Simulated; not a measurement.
# PbGe2Te3 at 2 levels of theory: results, times and hardware

The system is a crystal of composition PbGe2Te3. A run at the r²SCAN level (6 atoms, 8×8×8 k mesh) finished in 38 s, on 2 threads of an Arm Neoverse V1. Every run below took under a minute.

Cell: 6 atoms, space group I4/mmm, edges of 9.779 Å, angles of 154.1°, 154.1° and 37°, 29.73 Å³ per atom. Single points with forces, stress and bands on a path, run with an electronic-structure code. Settings: an 8×8×8 k mesh; no spin polarisation. Each run used 2 threads of an Arm Neoverse V1.
- PBE (plane waves to 420 eV with PAW): 22 s; gap 0.58 eV, pressure 0.8 GPa, largest force 0.058 eV/Å
- r²SCAN (plane waves to 500 eV with PAW): 38 s; gap 0.55 eV, pressure 0.0 GPa, largest force 0.005 eV/Å

No cost ratio is given, since the runs differ in settings.

The r²SCAN run was launched with `dft run input.yaml --threads 2 --pin off --max-ram 3686MiB --backend cpu --events-out ev --progress --plain --runs-dir out`.

Times are wall-clock times, each measured once on a shared host, where other jobs can slow it. The times of the program are those of a development build of December 2026. Gaps are read on the k mesh, which can miss the band edges. Results belong to these settings; their convergence is not shown here.
